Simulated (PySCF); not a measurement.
# TiI3: results and run times by method

TiI3 has 4 atoms, and is taken here as neutral and with spin multiplicity 2. A run at the MP2/def2-QZVPP level (339 basis functions) needed 7.1 min in PySCF, on 2 threads of an Intel Xeon Platinum 8488C (Sapphire Rapids). Every run below took under ten minutes.

Neighbour distances: Ti–I 2.55 Å. Single points, computed with PySCF 2.14.0. Settings: unrestricted; density fitting; core potential. Each one ran with 2 threads of an Intel Xeon Platinum 8488C (Sapphire Rapids).
- SVWN5 (def2-TZVPP, 214 functions): 37 s; energy −1739.53295 hartree, dipole 0.01 D
- ωB97M-V (def2-TZVPP, 214 functions): 1.8 min; energy −1742.65333 hartree, dipole 0.02 D
- B2PLYP (def2-TZVPP, 214 functions; 17 frozen orbitals): 3.5 min; energy −1742.10891 hartree
- MP2 (def2-TZVPP, 214 functions; 17 frozen orbitals): 1.9 min; energy −1740.45637 hartree, correlation energy −1.84501 hartree
- MP2 (def2-QZVPP, 339 functions; 17 frozen orbitals): 7.1 min; energy −1741.01848 hartree, correlation energy −2.38819 hartree

At the same numerical settings on the same kind of machine, ωB97M-V/def2-TZVPP took about 2.8 times as long as SVWN5/def2-TZVPP, B2PLYP/def2-TZVPP about 5.7 times and MP2/def2-TZVPP about 3.1 times. No ratio to SVWN5/def2-TZVPP is drawn for MP2/def2-QZVPP, since the runs differ in settings.

The MP2/def2-QZVPP run was launched with `python input.py`.

Times are wall-clock times, each measured once on a host shared with other jobs, which makes it rough. Results belong to these settings; their convergence is not shown here.
